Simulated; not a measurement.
# BGeSiH4 at 2 levels of theory: results, times and hardware

BGeSiH4 (SMILES [BH]1[SiH3]->[Ge]1) has 7 atoms, and is taken here as neutral and with spin multiplicity 2. A run at the CCSD(T)/def2-SVP level (84 basis functions) needed 14 s, on 1 thread of an Intel Xeon Platinum 8375C (Ice Lake).

Neighbour distances include: Ge–Si 2.69 Å, B–Ge 2.03 Å, B–Si 1.96 Å, Si–H 1.50 to 1.62 Å. Single points, computed with an electronic-structure code. Settings: unrestricted. Hardware for each run: 1 thread of an Intel Xeon Platinum 8375C (Ice Lake).

| Method | Basis | Energy (hartree) | Correlation energy (hartree) | Wall time | Notes |
| --- | --- | --- | --- | --- | --- |
| MP2 | def2-TZVPP (177 functions) | −2391.69943 | −0.45149 | 13 s | 15 frozen orbitals |
| CCSD(T) | def2-SVP (84 functions) | −2391.29509 | −0.44270 | 14 s | 15 frozen orbitals |

No cost ratio is given, since the runs differ in settings.

The CCSD(T)/def2-SVP run was launched with `dft run input.yaml --threads 1 --pin off --max-ram 2610MiB --events-out events.jsonl --progress --plain --runs-dir runs`.

Each time is the wall time of a single run on a shared host, where other jobs can slow it. The program was a development build of December 2026, and later builds may differ in speed. Unless noted, its times include a search for a lower state from other starts. Results belong to these settings; their convergence is not shown here.
